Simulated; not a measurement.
# W32CuS64 at 2 levels of theory: results, times and hardware

The system is a supercell of composition W32CuS64. A run at the HSE06 level (97 atoms, 1×1×1 shifted k mesh) took 62 s, on one NVIDIA H100 GPU and 4 threads of an AMD EPYC 7R13 (Zen 3). Every run below took under five minutes.

Cell: 97 atoms, edges of 12.508, 12.508 and 12.165 Å, angles of 90°, 90° and 120°, 16.99 Å³ per atom. Single points with forces, computed with an electronic-structure code. Settings: a 1×1×1 shifted k mesh; spin-polarised; total moment held. Hardware for each run: one NVIDIA H100 GPU and 4 threads of an AMD EPYC 7R13 (Zen 3).

| Method | Basis | Gap (eV) | Largest force (eV/Å) | Net moment (μB) | Wall time |
| --- | --- | --- | --- | --- | --- |
| r²SCAN | PAW (an earlier set), 500 eV | 0.07 | 0.296 | 1.00 | 6.1 s |
| HSE06 | PAW (an earlier set), 420 eV | – | 0.555 | – | 62 s |

No ratio is drawn from the two times, since the runs differ in settings. At one k point in this cell, the results of HSE06 may be off.

Times are wall-clock times, each measured once on a host shared with other jobs, which makes it rough. Other jobs may have used the GPU too. The times of the program are those of a development build of December 2026. With spin, its times can include a search for a lower state. Gaps lie between the cell's highest filled and lowest empty level on the k mesh. The results hold for the settings shown, and need not be converged.
